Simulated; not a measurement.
# The cost of calculations on CH4NZn

CH4NZn (SMILES [NH][CH2][ZnH]) has 7 atoms, and is taken here as neutral and with spin multiplicity 2. A run at the r²SCAN-D4/def2-SVP level (79 basis functions) took 5.1 s, on 1 thread of an Arm Neoverse V1.

Neighbour distances include: Zn–C 2.25 Å, C–N 1.31 Å, Zn–H 1.57 Å, N–H 1.02 Å. Single points, run with an electronic-structure code. Settings: unrestricted. Each one ran with 1 thread of an Arm Neoverse V1.
- r²SCAN-D4 (def2-SVP, 79 functions; no search from other starts): 5.1 s; energy −1874.15756 hartree
- HF (STO-3G, 32 functions): 7.5 s; energy −1850.82491 hartree

No ratio is drawn from the two times, since the runs differ in settings. ⟨S²⟩ of the unrestricted determinant reaches 2.41, against 0.75 for a pure spin state.

The r²SCAN-D4/def2-SVP run was launched with `dft run input.yaml --threads 1 --pin off --max-ram 2610MiB --events-out events.jsonl --progress --plain --runs-dir runs`.

Times are wall-clock times, each measured once on a host shared with other jobs, which makes it rough. The times of the program are those of a development build of December 2026. Unless noted, its times include a search for a lower state from other starts. The results hold for the settings shown, and need not be converged.
